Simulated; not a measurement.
# BGeN: results and run times by method

BGeN has 3 atoms, and is taken here as neutral and with spin multiplicity 3, which need not be its ground state. A run at the CCSDT(Q)/cc-pVTZ level (103 basis functions) took 33 s, on one NVIDIA H100 GPU and 2 threads of an AMD EPYC 7R13 (Zen 3).

Neighbour distances: Ge–N 1.80 Å, B–N 1.27 Å. Single points, computed with an electronic-structure code.

| Method | Basis | Energy (hartree) | Correlation energy (hartree) | Dipole (D) | Wall time | Hardware | Notes |
| --- | --- | --- | --- | --- | --- | --- | --- |
| PBE | cc-pVTZ (103 functions) | −2156.15441 | – | – | 2.1 s | 1 × NVIDIA H100 + 2 threads, AMD EPYC 7R13 (Zen 3) | unrestricted |
| r²SCAN | cc-pVTZ (103 functions) | −2156.51597 | – | 0.29 | 1.8 s | 1 × NVIDIA H100 + 2 threads, AMD EPYC 7R13 (Zen 3) | unrestricted; also forces |
| HF | cc-pVTZ (103 functions) | −2154.50325 | – | – | 3.9 s | 1 thread, AMD EPYC 7R13 (Zen 3) | unrestricted |
| B3LYP | cc-pVTZ (103 functions) | −2156.61949 | – | – | 3.5 s | 1 × NVIDIA H100 + 2 threads, AMD EPYC 7R13 (Zen 3) | unrestricted |
| r²SCAN0 | cc-pVTZ (103 functions) | −2156.48408 | – | – | 3.5 s | 1 × NVIDIA H100 + 2 threads, AMD EPYC 7R13 (Zen 3) | unrestricted |
| ωB97M-V | cc-pVTZ (103 functions) | −2156.43022 | – | 0.42 | 7.0 s | 1 × NVIDIA H100 + 2 threads, AMD EPYC 7R13 (Zen 3) | unrestricted; also forces |
| B2PLYP | cc-pVTZ (103 functions) | −2156.09608 | – | – | 6.5 s | 1 × NVIDIA H100 + 2 threads, AMD EPYC 7R13 (Zen 3) | 16 frozen orbitals; unrestricted |
| MP2 | cc-pVDZ (55 functions) | −2154.69135 | −0.29277 | – | 8.5 s | 1 thread, Arm Neoverse N1 | 11 frozen orbitals; restricted open-shell; density fitting |
| RPA@PBE | cc-pVTZ (103 functions) | −2155.01754 | −0.55983 | – | 4.8 s | 1 × NVIDIA H100 + 2 threads, AMD EPYC 7R13 (Zen 3) | 16 frozen orbitals; unrestricted |
| CCSD(T) | cc-pVTZ (103 functions) | −2154.86116 | −0.35788 | – | 12 s | 1 × NVIDIA H100 + 2 threads, AMD EPYC 7R13 (Zen 3) | 16 frozen orbitals; unrestricted; also forces |
| CCSDT(Q) | cc-pVTZ (103 functions) | −2154.86378 | −0.36051 | – | 33 s | 1 × NVIDIA H100 + 2 threads, AMD EPYC 7R13 (Zen 3) | 16 frozen orbitals; unrestricted |

No ratio to PBE/cc-pVTZ is drawn for the higher levels, because of different hardware or settings or searches for a lower state. CCSDT(Q)/cc-pVTZ lies 2.62 millihartree below CCSD(T)/cc-pVTZ.

Another geometry was used too. Neighbour distances: Ge–N 1.76 Å, B–N 1.26 Å. The geometry need not be a minimum. Single points, run with an electronic-structure code. Each run used 1 thread of an Arm Neoverse N1.

| Method | Basis | Energy (hartree) | Wall time | Notes |
| --- | --- | --- | --- | --- |
| PBE | cc-pVDZ (55 functions) | −2156.05987 | 33 s | unrestricted |
| full CI | STO-3G (28 functions) | −2129.91699 | 15 s | 16 frozen orbitals; restricted open-shell; also forces |

No cost ratio is given, since the runs differ in settings.

The CCSDT(Q)/cc-pVTZ run was launched with `dft run in.yaml --threads 2 --pin off --events-out ev --progress --plain --max-ram 15360MiB --backend cuda --devices 0, --max-vram 18GiB`.

Each time is the wall time of a single run on a host shared with other jobs, which makes it rough. Other jobs may have used the GPU too. The program was a development build of December 2026, and later builds may differ in speed. Unless noted, its times include a search for a lower state from other starts. Results belong to these settings; their convergence is not shown here.
